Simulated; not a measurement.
CH2AlBSb: results and run times by method

CH2AlBSb (SMILES [AlH][C]1=[Sb][BH]1) has 6 atoms, and is taken here as neutral and with spin multiplicity 2. A run at the r²SCAN-D4/def2-SVP level (82 basis functions) needed 13 s, on 1 thread of an AMD EPYC (Zen 3). Every run below took under a minute.

Neighbour distances include: C–Sb 2.19 Å, B–Sb 2.19 Å, Al–C 1.92 Å, B–C 1.45 Å. Single points, computed with an electronic-structure code. Settings: unrestricted. Each one ran with 1 thread of an AMD EPYC (Zen 3).

Method     Basis                    Energy (hartree)  Wall time  Notes
r²SCAN-D4  def2-SVP (82 functions)  −546.62746        13 s       no search from other starts; core potential
HF         STO-3G (48 functions)    −6553.15961       8.1 s

No cost ratio is given, since the runs differ in settings. ⟨S²⟩ of the unrestricted determinant reaches 0.91, against 0.75 for a pure spin state.

The r²SCAN-D4/def2-SVP run was launched with:
    dft run input.yaml --threads 1 --pin off --max-ram 2610MiB --events-out events.jsonl --progress --plain --runs-dir runs

Each time is the wall time of a single run on a host shared with other jobs, which makes it rough. The program was a development build of December 2026, and later builds may differ in speed. Unless noted, its times include a search for a lower state from other starts. Results belong to these settings; their convergence is not shown here.
